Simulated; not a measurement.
# Si10PN16: results and run times by method

The system is a supercell of composition Si10PN16 with a charge of −3 per cell. A run at the HSE06 level (27 atoms, 1×1×1 shifted k mesh) finished in 7.7 s, on 8 threads of an Arm Neoverse V2, building on an earlier run. Every run below took under ten seconds.

Cell: 27 atoms, edges of 7.663, 7.663 and 5.852 Å, angles of 90°, 90° and 120°, 11.02 Å³ per atom. Single points with forces, run with an electronic-structure code. Settings: a 1×1×1 shifted k mesh; no spin polarisation. Hardware for each run: 8 threads of an Arm Neoverse V2.
- PBE (plane waves to 550 eV with PAW (an earlier set)): 1.7 s; gap 4.22 eV, largest force 0.027 eV/Å
- r²SCAN (plane waves to 500 eV with PAW (an earlier set)): 2.6 s; gap 4.77 eV, largest force 0.456 eV/Å
- HSE06 (plane waves to 420 eV with PAW (an earlier set); started from an earlier run; also populations and analysis of states): 7.7 s; gap 5.68 eV, largest force 0.569 eV/Å

No ratio to PBE is drawn for r²SCAN or HSE06, since the runs differ in settings.

The HSE06 run was launched with `dft run input.yaml --threads 8 --pin off --max-ram 19783MiB --backend cpu --events-out ev --progress --plain --runs-dir out`.

Each time is the wall time of a single run on a host shared with other jobs, which makes it rough. The program was a development build of December 2026, and later builds may differ in speed. Gaps lie between the cell's highest filled and lowest empty level on the k mesh. The 1×1×1 mesh is coarse, and a denser one would cost more. Results belong to these settings; their convergence is not shown here.
